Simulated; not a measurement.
Ba7Zr8FeO24 at 2 levels of theory: results, times and hardware

The system is a supercell of composition Ba7Zr8FeO24 with a charge of +1 per cell. A run at the r²SCAN level (40 atoms, 1×1×1 shifted k mesh) needed 4.2 s, on one NVIDIA GB200 GPU and 8 threads of an Arm Neoverse V2. Every run below took under a minute.

Cell: 40 atoms, edges of 8.362 Å, angles of 90°, 14.62 Å³ per atom. Single point with forces, populations and analysis of states, run with an electronic-structure code. Settings: plane waves to 500 eV with PAW; a 1×1×1 shifted k mesh; spin-polarised; symmetry off. r²SCAN took 4.2 s on one NVIDIA GB200 GPU and 8 threads of an Arm Neoverse V2. Result: gap 1.76 eV, net moment 3.00 μB.

Starting cell: 40 atoms, edges of 8.362 Å, angles of 90°, 14.62 Å³ per atom. Its atoms' positions may differ from those above. Relaxation of the atoms, run with an electronic-structure code. Further output: populations. Settings: plane waves to 420 eV with PAW; a 1×1×1 shifted k mesh; spin-polarised; symmetry off. PBEsol took 18 s on one NVIDIA GB200 GPU and 8 threads of an Arm Neoverse V2. Result: gap 0.81 eV, net moment 3.00 μB.

The r²SCAN run was launched with:
    dft run in.yaml --threads 8 --pin off --max-ram 118750MiB --runs-dir r --events-out ev --progress --plain --backend cuda --devices 0, --max-vram 170GiB

Times are wall-clock times, each measured once on a shared host, where other jobs can slow it. Other jobs may have used the GPU too. The program was a development build of December 2026, and later builds may differ in speed. With spin, its times can include a search for a lower state. Gaps lie between the cell's highest filled and lowest empty level on the k mesh. The 1×1×1 mesh is coarse, and a denser one would cost more. Results belong to these settings; their convergence is not shown here.
